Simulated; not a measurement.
# Timings for PdAuO2: PBE, PBE0 and more

The system is a crystal of composition PdAuO2. A run at the PBE0 level (4 atoms, 6×6×6 k mesh) needed 2.8 min, on 4 threads of an Arm Neoverse V1.

Starting cell: 4 atoms, space group R-3m, edges of 6.326 Å, angles of 29.5°, 13.56 Å³ per atom. Relaxations at fixed volume, computed with an electronic-structure code. Further output: populations. Settings: an 8×8×8 k mesh; spin-polarised; started from an earlier run. Each one ran with 4 threads of an Arm Neoverse V1.
- LDA (plane waves to 420 eV with PAW): 13 s; no gap, net moment 0.00 μB
- revPBE (plane waves to 420 eV with PAW): 17 s; no gap, net moment 0.29 μB
- r²SCAN+rVV10 (plane waves to 500 eV with PAW): 39 s; no gap, net moment 0.80 μB

No ratio to LDA is drawn for r²SCAN+rVV10, since the runs differ in settings.

The cell is the same as at the start above. Single points with forces, stress and populations, computed with an electronic-structure code. Settings: plane waves to 420 eV with PAW; a 6×6×6 k mesh; spin-polarised. Each one ran with 4 threads of an Arm Neoverse V1.
- PBE (started from an earlier run; also fields on a grid): 4.0 s; no gap, pressure 4.3 GPa, largest force 0.002 eV/Å, net moment 0.27 μB
- PBE0 (also DOS): 2.8 min; no gap, pressure −1.7 GPa, largest force 0.036 eV/Å, net moment 1.00 μB

No ratio is drawn from the two times, since the runs differ in settings.

The PBE0 run was launched with `dft run input.yaml --threads 4 --pin off --max-ram 8192MiB --backend cpu --events-out ev --progress --plain --runs-dir out`.

Times are wall-clock times, each measured once on a host shared with other jobs, which makes it rough. The times of the program are those of a development build of December 2026. With spin, its times can include a search for a lower state. Some runs may not have reached the lowest state. Results belong to these settings; their convergence is not shown here.
